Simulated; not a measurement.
# C6H7ClO: results and run times by method

C6H7ClO (SMILES OC1=CC=CCC1Cl) has 15 atoms, and is taken here as neutral and with spin multiplicity 1. A run at the CCSD(T)/def2-SVP level (151 basis functions) needed 1.7 min, on 2 threads of an Intel Xeon at 2.5 GHz (Skylake/Cascade Lake). Every run below took under five minutes.

Neighbour distances include: C–Cl 1.83 Å, C–O 1.35 Å, C–C 1.36 to 1.52 Å, O–H 0.99 Å. Single points, computed with an electronic-structure code. Hardware for each run: 2 threads of an Intel Xeon at 2.5 GHz (Skylake/Cascade Lake).
- MP2 (def2-TZVPP, 357 functions; 12 frozen orbitals): 56 s; energy −767.13240 hartree, correlation energy −1.39825 hartree
- CCSD(T) (def2-SVP, 151 functions; 12 frozen orbitals): 1.7 min; energy −766.45853 hartree, correlation energy −1.22611 hartree

No ratio is drawn from the two times, since the runs differ in settings.

Another geometry was used too. Neighbour distances include: C–Cl 1.80 Å, C–O 1.35 Å, C–C 1.33 to 1.52 Å, O–H 0.97 Å. Single point, computed with an electronic-structure code. Settings: def2-SVP (151 functions); no search from other starts. r²SCAN-D4 took 6.0 s on 2 threads of an Intel Xeon at 2.5 GHz (Skylake/Cascade Lake). Result: energy −767.67419 hartree, HOMO–LUMO gap 3.48 eV.

The CCSD(T)/def2-SVP run was launched with `dft run input.yaml --threads 2 --pin off --max-ram 5220MiB --events-out events.jsonl --progress --plain --runs-dir runs`.

Times are wall-clock times, each measured once on a host shared with other jobs, which makes it rough. The program was a development build of December 2026, and later builds may differ in speed. Unless noted, its times include a search for a lower state from other starts. The results hold for the settings shown, and need not be converged.
